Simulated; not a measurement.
# What PBE and r²SCAN cost for Ta2Ga

The system is a crystal of composition Ta2Ga. A run at the r²SCAN level (6 atoms, 12×12×6 k mesh) needed 85 s, on 1 thread of an Intel Xeon at 2.5 GHz (Skylake/Cascade Lake). Every run below took under five minutes.

Starting cell: 6 atoms, space group P6_3/mmc, edges of 4.550, 4.550 and 5.520 Å, angles of 90°, 90° and 120°, 16.49 Å³ per atom. Relaxation of cell and atoms, run with an electronic-structure code. Settings: plane waves to 420 eV with PAW; a 4×4×3 k mesh; no spin polarisation. PBE took 27 s on 1 thread of an Intel Xeon at 2.5 GHz (Skylake/Cascade Lake). Result: relaxed volume 17.08 Å³/atom, no gap.

Another cell: 6 atoms, space group P6_3/mmc, edges of 4.642, 4.642 and 5.483 Å, angles of 90°, 90° and 120°, 17.05 Å³ per atom. Single point with forces and stress, computed with an electronic-structure code. Settings: plane waves to 500 eV with PAW; a 12×12×6 k mesh; no spin polarisation. r²SCAN took 85 s on 1 thread of an Intel Xeon at 2.5 GHz (Skylake/Cascade Lake). Result: no gap, pressure −3.5 GPa.

The r²SCAN run was launched with `dft run input.yaml --threads 1 --pin off --max-ram 2560MiB --backend cpu --events-out ev --progress --plain --runs-dir out`.

Times are wall-clock times, each measured once on a host shared with other jobs, which makes it rough. The program was a development build of December 2026, and later builds may differ in speed. Results belong to these settings; their convergence is not shown here.
